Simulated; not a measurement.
# The cost of calculations on C5H10O

C5H10O (SMILES CC(C)(C)C=O) has 16 atoms, and is taken here as neutral and with spin multiplicity 3, which need not be its ground state. A run at the ωB97/cc-pVDZ level (134 basis functions) needed 18 s, on 2 threads of an AMD EPYC 7R13 (Zen 3). Every run below took under a minute.

Neighbour distances: C–O 1.20 Å, C–C 1.51 to 1.53 Å, C–H 1.09 to 1.11 Å. Single point, computed with an electronic-structure code. Settings: def2-SVP (134 functions); unrestricted; no search from other starts. r²SCAN-D4 took 7.8 s on 2 threads of an Intel Xeon at 2.5 GHz (Skylake/Cascade Lake). Result: energy −271.27758 hartree.

Another geometry was used too. Neighbour distances: C–O 1.26 Å, C–C 1.59 to 1.61 Å, C–H 1.15 to 1.17 Å. The geometry need not be a minimum. Single point with forces, computed with an electronic-structure code. Settings: cc-pVDZ (134 functions); restricted open-shell. ωB97 took 18 s on 2 threads of an AMD EPYC 7R13 (Zen 3). Result: energy −271.58523 hartree, dipole 1.60 D.

The ωB97/cc-pVDZ run was launched with `dft run in.yaml --threads 2 --pin off --events-out ev --progress --plain --max-ram 32768MiB --backend cpu`.

Each time is the wall time of a single run on a shared host, where other jobs can slow it. The times of the program are those of a development build of December 2026. Unless noted, its times include a search for a lower state from other starts. The results hold for the settings shown, and need not be converged.
